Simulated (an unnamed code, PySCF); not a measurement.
# How long does CCSD(T) take for C6H7FSi?

C6H7FSi (SMILES C=CC1=C[SiH](F)C=C1) has 15 atoms, and is taken here as neutral and with spin multiplicity 1. A run at the CCSD(T)/def2-SVP level (151 basis functions) finished in 44 s in the unnamed code, on 4 threads of an Arm Neoverse V1.

Neighbour distances include: Si–F 1.65 Å, Si–C 1.87 to 1.88 Å, C–C 1.35 to 1.50 Å, Si–H 1.50 Å. Single points, run with the unnamed code. Each one ran with 4 threads of an Arm Neoverse V1.
- MP2 (def2-TZVPP, 357 functions; 12 frozen orbitals): 13 s; energy −621.12097 hartree, correlation energy −1.31130 hartree
- CCSD(T) (def2-SVP, 151 functions; 12 frozen orbitals): 44 s; energy −620.48242 hartree, correlation energy −1.16125 hartree

No cost ratio is given, since the runs differ in settings.

Another geometry was used too. Neighbour distances include: Si–F 1.62 Å, Si–C 1.88 Å, C–C 1.33 to 1.47 Å, Si–H 1.45 Å. NMR calculation with field gradients and a triplet excitation, run with PySCF 2.14.0 (with in-house routines). Settings: pcSseg-1 (178 functions); density fitting; PBE0. Result: mean C shielding 45.4 ppm, mean H shielding 25.55 ppm, HOMO–LUMO gap 4.51 eV.

Neighbour distances include: Si–F 1.62 Å, Si–C 1.88 Å, C–C 1.33 to 1.47 Å, Si–H 1.45 Å. Single point, run with the unnamed code. Settings: def2-SVP (151 functions); no search from other starts. r²SCAN-D4 took 2.1 s on 4 threads of an Arm Neoverse V1. Result: energy −621.64086 hartree.

The CCSD(T)/def2-SVP run was launched with `dft run input.yaml --threads 4 --pin off --max-ram 7830MiB --events-out events.jsonl --progress --plain --runs-dir runs`.

Each time is the wall time of a single run on a host shared with other jobs, which makes it rough. The times of the unnamed code are those of a development build of December 2026. Unless noted, its times include a search for a lower state from other starts. Results belong to these settings; their convergence is not shown here.
